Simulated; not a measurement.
# KGeBr3 at 7 levels of theory: results, times and hardware

The system is a crystal of composition KGeBr3. A run at the HSE06 level (5 atoms, 4×4×4 k mesh) finished in 2.4 min, on 4 threads of an Arm Neoverse V1.

Cell: 5 atoms, space group Cm, edges of 5.642, 5.642 and 5.593 Å, angles of 93.5°, 93.5° and 83.3°, 35.25 Å³ per atom. Single points with forces and stress, computed with an electronic-structure code. Settings: no spin polarisation.

| Method | Basis | k mesh | Gap (eV) | Pressure (GPa) | Largest force (eV/Å) | Wall time | Hardware | Notes |
| --- | --- | --- | --- | --- | --- | --- | --- | --- |
| PBE | PAW, 420 eV | 6×6×6 | 1.22 | 1.2 | 0.289 | 18 s | 4 threads, Arm Neoverse V1 | also bands on a path and fields on a grid |
| r²SCAN | PAW, 500 eV | 4×4×4 | 1.47 | 0.5 | 0.022 | 16 s | 4 threads, Arm Neoverse N1 | also fields on a grid |
| HF | PAW, 420 eV | 4×4×4 | 7.00 | 3.3 | 0.229 | 3.8 min | 4 threads, Arm Neoverse V1 | also bands on a path |
| HSE06 | PAW, 420 eV | 4×4×4 | 1.78 | 0.8 | 0.024 | 2.4 min | 4 threads, Arm Neoverse V1 | also bands on a path and fields on a grid |
| PBE0 | PAW, 420 eV | 4×4×4 | 2.42 | 0.8 | 0.032 | 2.4 min | 4 threads, Arm Neoverse V1 | also bands on a path |

With matching settings and hardware, PBE0 took about 0.63 times as long as HF. A ratio under one can come from fewer iterations or a quieter host. No ratio to HF is drawn for HSE06, since the runs differ in settings.

Starting cell: 5 atoms, space group Cm, edges of 5.581, 5.581 and 5.569 Å, angles of 93.1°, 93.1° and 86.2°, 34.51 Å³ per atom. Relaxations of cell and atoms, run with an electronic-structure code. Settings: a 4×4×4 k mesh; no spin polarisation. Each one ran with 4 threads of an Arm Neoverse V1.

| Method | Basis | Relaxed volume (Å³/atom) | Gap (eV) | Wall time |
| --- | --- | --- | --- | --- |
| PBE-D4 | PAW, 420 eV | 35.80 | 1.32 | 20 s |
| r²SCAN+rVV10 | PAW, 500 eV | 35.25 | 1.45 | 3.2 min |

No ratio is drawn from the two times, since the runs differ in settings.

The HSE06 run was launched with `dft run input.yaml --threads 4 --pin off --max-ram 5529MiB --backend cpu --events-out ev --progress --plain --runs-dir out`.

Times are wall-clock times, each measured once on a host shared with other jobs, which makes it rough. The times of the program are those of a development build of December 2026. Gaps are read on the k mesh, which can miss the band edges. The results hold for the settings shown, and need not be converged.
